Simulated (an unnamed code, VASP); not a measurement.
# What r²SCAN cost for C18H2S

The system is a slab of composition C18H2S. A relaxation of the atoms at the r²SCAN-D3(BJ) level (21 atoms, 2×2×1 k mesh) needed 6.0 min in the unnamed code, on 2 threads of an Arm Neoverse V2.

Starting cell: 21 atoms, edges of 7.398, 7.398 and 11.000 Å, angles of 90°, 90° and 120°. Relaxation of the atoms, run with the unnamed code. Settings: plane waves to 500 eV with PAW; a 2×2×1 k mesh; no spin polarisation. r²SCAN-D3(BJ) took 6.0 min on 2 threads of an Arm Neoverse V2. Result: gap 0.20 eV.

Starting cell: 21 atoms, edges of 7.398, 7.398 and 11.000 Å, angles of 90°, 90° and 120°. Its atoms' positions may differ from those above. Relaxation of the atoms, run with VASP 6.6.1. Settings: plane waves to 520 eV with PAW (C, H, S); a 2×2×1 k mesh; no spin polarisation; LDA with 1 MPI rank on an Intel Xeon. Result: gap 0.22 eV.

The r²SCAN-D3(BJ) run was launched with `dft run input.yaml --threads 2 --pin off --max-ram 5120MiB --backend cpu --events-out ev --progress --plain --runs-dir out`.

Each time is the wall time of a single run on a host shared with other jobs, which makes it rough. The unnamed code was a development build of December 2026, and later builds may differ in speed. Gaps lie between the cell's highest filled and lowest empty level on the k mesh. The results hold for the settings shown, and need not be converged.
